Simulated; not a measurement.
# AlSi6 at 7 levels of theory: results, times and hardware

AlSi6 has 7 atoms, and is taken here with a charge of +1 and with spin multiplicity 1. A run at the CCSD(T)/def2-TZVPP level (294 basis functions) finished in 13 min, on 4 threads of an Arm Neoverse V2, building on an earlier run.

Neighbour distances: Si–Si 2.28 to 2.54 Å, Al–Si 2.58 to 2.67 Å. Single points, run with an electronic-structure code. Settings: no search from other starts; started from an earlier run. Hardware for each run: 4 threads of an Arm Neoverse V2.

| Method | Basis | Energy (hartree) | Correlation energy (hartree) | HOMO–LUMO gap (eV) | Wall time | Notes |
| --- | --- | --- | --- | --- | --- | --- |
| PBE-D4 | def2-TZVP (259 functions) | −1978.16437 | – | 1.37 | 4.5 s | also forces |
| r²SCAN-D4 | def2-TZVP (259 functions) | −1978.94345 | – | 1.51 | 9.0 s |  |
| PBE0-D4 | def2-TZVP (259 functions) | −1978.30384 | – | 2.66 | 9.5 s |  |
| r²SCANh-D4 | def2-TZVP (259 functions) | −1978.92357 | – | 2.00 | 12 s |  |
| ωB97M-V | def2-TZVP (259 functions) | −1978.98440 | – | 5.94 | 20 s |  |
| MP2 | def2-TZVP (259 functions) | −1975.90267 | −0.74045 | – | 6.5 s | 35 frozen orbitals |
| CCSD(T) | def2-TZVPP (294 functions) | −1975.99307 | −0.83048 | – | 13 min | 35 frozen orbitals |

No ratio to PBE-D4/def2-TZVP is drawn for the higher levels, since the runs differ in settings.

The CCSD(T)/def2-TZVPP run was launched with `dft run in.yaml --threads 4 --pin off --events-out ev --progress --plain --max-ram 4787MiB`.

Times are wall-clock times, each measured once on a host shared with other jobs, which makes it rough. The program was a development build of December 2026, and later builds may differ in speed. The results hold for the settings shown, and need not be converged.
